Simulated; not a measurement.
# Timings for SiNH4OCl: PBE, CCSD(T) and more

SiNH4OCl has 8 atoms, and is taken here with a charge of −1 and with spin multiplicity 2. A run at the CCSD(T)/def2-SVP level (84 basis functions) took 16 s, on 1 thread of an Arm Neoverse V2. Every run below took under a minute.

Neighbour distances include: Si–O 1.70 Å, Si–N 1.77 Å, Si–H 1.54 Å, O–H 0.98 Å. No bond of normal length joins SiNH4O and Cl, which come within 2.24 Å. Single points, run with an electronic-structure code. Settings: def2-SVP (84 functions); unrestricted. Each one ran with 1 thread of an Arm Neoverse V2.

| Method | Energy (hartree) | Correlation energy (hartree) | Wall time | Notes |
| --- | --- | --- | --- | --- |
| PBE | −881.34324 | – | 2.9 s |  |
| SVWN5 | −878.18893 | – | 1.4 s |  |
| r²SCAN | −881.71505 | – | 6.9 s |  |
| HF | −879.81724 | – | 1.0 s |  |
| B3LYP | −881.86489 | – | 3.6 s |  |
| PBE0-D4 | −881.42280 | – | 3.9 s |  |
| ωB97M-V | −881.73740 | – | 16 s |  |
| B2PLYP | −881.42595 | – | 3.9 s | 12 frozen orbitals |
| MP2 | −880.40418 | −0.58694 | 1.1 s | 12 frozen orbitals |
| CCSD(T) | −880.45608 | −0.63885 | 16 s | 12 frozen orbitals |

No ratio to PBE is drawn for the higher levels, because of different settings or searches for a lower state. MP2 gives 92 % of the correlation energy of CCSD(T).

The CCSD(T) run was launched with `dft run molecule.yaml --threads 1 --pin off --max-ram 3480MiB --events-out events.jsonl --progress --plain --runs-dir runs`.

Each time is the wall time of a single run on a host shared with other jobs, which makes it rough. The program was a development build of December 2026, and later builds may differ in speed. Unless noted, its times include a search for a lower state from other starts. The results hold for the settings shown, and need not be converged.
